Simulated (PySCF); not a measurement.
What KT3 and PBE0 cost for C7H6F2

C7H6F2 (SMILES FC(F)C12C=CC1C=C2) has 15 atoms, and is taken here as neutral and with spin multiplicity 1. An NMR calculation at the PBE0/pcSseg-1 level (183 basis functions) took 28 s in PySCF, on 1 thread of an Arm Neoverse V2. Every run below took under a minute.

Neighbour distances: C–F 1.36 Å, C–C 1.33 to 1.56 Å, C–H 1.07 to 1.10 Å. NMR calculations, run with PySCF 2.14.0 (with in-house routines). Settings: density fitting. Hardware for each run: 1 thread of an Arm Neoverse V2.

Method  Basis                     Mean C shielding (ppm)  Mean H shielding (ppm)  HOMO–LUMO gap (eV)  Wall time  Notes
KT3     pcSseg-1 (183 functions)  69.7                    25.27                   4.56                22 s       continuum solvent, dichloromethane
PW91    6-31G (93 functions)      83.2                    26.48                   4.66                17 s
PBE0    pcSseg-1 (183 functions)  64.9                    25.29                   6.60                28 s       also field gradients

No ratio to KT3/pcSseg-1 is drawn for PBE0/pcSseg-1, since the runs differ in settings.

Times are wall-clock times, each measured once on a shared host, where other jobs can slow it. The results hold for the settings shown, and need not be converged.
